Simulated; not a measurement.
# WSi31 at 4 levels of theory: results, times and hardware

The system is a supercell of composition WSi31 with a charge of +2 per cell. A run at the HSE06 level (32 atoms, 1×1×1 shifted k mesh) finished in 32 s, on 8 threads of an Arm Neoverse V1, building on an earlier run. Every run below took under a minute.

Cell: 32 atoms, edges of 9.474 Å, angles of 109.5°, 20.46 Å³ per atom. Single points with forces, computed with an electronic-structure code. Settings: a 1×1×1 shifted k mesh; no spin polarisation. Hardware for each run: 8 threads of an Arm Neoverse V1.

| Method | Basis | Gap (eV) | Largest force (eV/Å) | Wall time | Notes |
| --- | --- | --- | --- | --- | --- |
| LDA | PAW (an earlier set), 420 eV | 0.34 | 0.264 | 2.9 s |  |
| PBE | PAW (an earlier set), 550 eV | 0.37 | 0.017 | 4.5 s |  |
| r²SCAN | PAW (an earlier set), 500 eV | 0.47 | 0.106 | 7.0 s |  |
| HSE06 | PAW (an earlier set), 420 eV | – | 0.217 | 32 s | started from an earlier run; also populations and analysis of states |

No ratio to PBE is drawn for r²SCAN or HSE06, since the runs differ in settings. At one k point in this cell, the results of HSE06 may be off.

The HSE06 run was launched with `dft run input.yaml --threads 8 --pin off --max-ram 19783MiB --backend cpu --events-out ev --progress --plain --runs-dir out`.

Each time is the wall time of a single run on a shared host, where other jobs can slow it. The program was a development build of December 2026, and later builds may differ in speed. Gaps lie between the cell's highest filled and lowest empty level on the k mesh. The 1×1×1 mesh is coarse, and a denser one would cost more. Results belong to these settings; their convergence is not shown here.
